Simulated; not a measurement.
# LiO2: results and run times by method

The system is a crystal of composition LiO2. A run at the r²SCAN level (3 atoms, 18×18×12 k mesh) finished in 40 s, on 1 thread of an Arm Neoverse V2. Every run below took under a minute.

Cell: 3 atoms, space group P4/mmm, edges of 2.676, 2.676 and 3.669 Å, angles of 90°, 8.76 Å³ per atom. Single points with forces, stress, bands on a path, DOS, Bader charges, populations and fields on a grid, computed with an electronic-structure code. Settings: an 18×18×12 k mesh; no spin polarisation. Each run used 1 thread of an Arm Neoverse V2.

| Method | Basis | Gap (eV) | Pressure (GPa) | Largest force (eV/Å) | Wall time |
| --- | --- | --- | --- | --- | --- |
| PBE | PAW, 420 eV | none | 0.0 | 0.000 | 28 s |
| r²SCAN | PAW, 500 eV | none | −4.2 | 0.384 | 40 s |

No cost ratio is given, since the runs differ in settings.

The r²SCAN run was launched with `dft run input.yaml --threads 1 --pin off --max-ram 2560MiB --backend cpu --events-out ev --progress --plain --runs-dir out`.

Each time is the wall time of a single run on a shared host, where other jobs can slow it. The program was a development build of December 2026, and later builds may differ in speed. Results belong to these settings; their convergence is not shown here.
